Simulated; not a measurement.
# How long does HSE06 take for YTi35O71?

The system is a supercell of composition YTi35O71 with a charge of +1 per cell. A run at the HSE06 level (107 atoms, 1×1×1 k mesh) took 32 s, on one NVIDIA H100 GPU and 4 threads of an AMD EPYC 7R13 (Zen 3), building on an earlier run.

Cell: 107 atoms, edges of 11.396, 11.396 and 11.091 Å, angles of 110°, 110° and 90°, 11.78 Å³ per atom. Single points with forces, run with an electronic-structure code. Settings: a 1×1×1 k mesh; no spin polarisation. Each run used one NVIDIA H100 GPU and 4 threads of an AMD EPYC 7R13 (Zen 3).

| Method | Basis | Gap (eV) | Largest force (eV/Å) | Wall time | Notes |
| --- | --- | --- | --- | --- | --- |
| PBE | PAW (an earlier set), 420 eV | 2.29 | 0.036 | 8.3 s | started from an earlier run |
| r²SCAN | PAW (an earlier set), 500 eV | 2.66 | 0.192 | 9.7 s |  |
| HSE06 | PAW (an earlier set), 420 eV | 3.77 | 0.471 | 32 s | started from an earlier run; also populations and analysis of states |

No ratio to PBE is drawn for r²SCAN or HSE06, since the runs differ in settings. From PBE to HSE06 the gap goes from 2.29 to 3.77 eV.

Times are wall-clock times, each measured once on a host shared with other jobs, which makes it rough. Other jobs may have used the GPU too. The program was a development build of December 2026, and later builds may differ in speed. Gaps lie between the cell's highest filled and lowest empty level on the k mesh. The results hold for the settings shown, and need not be converged.
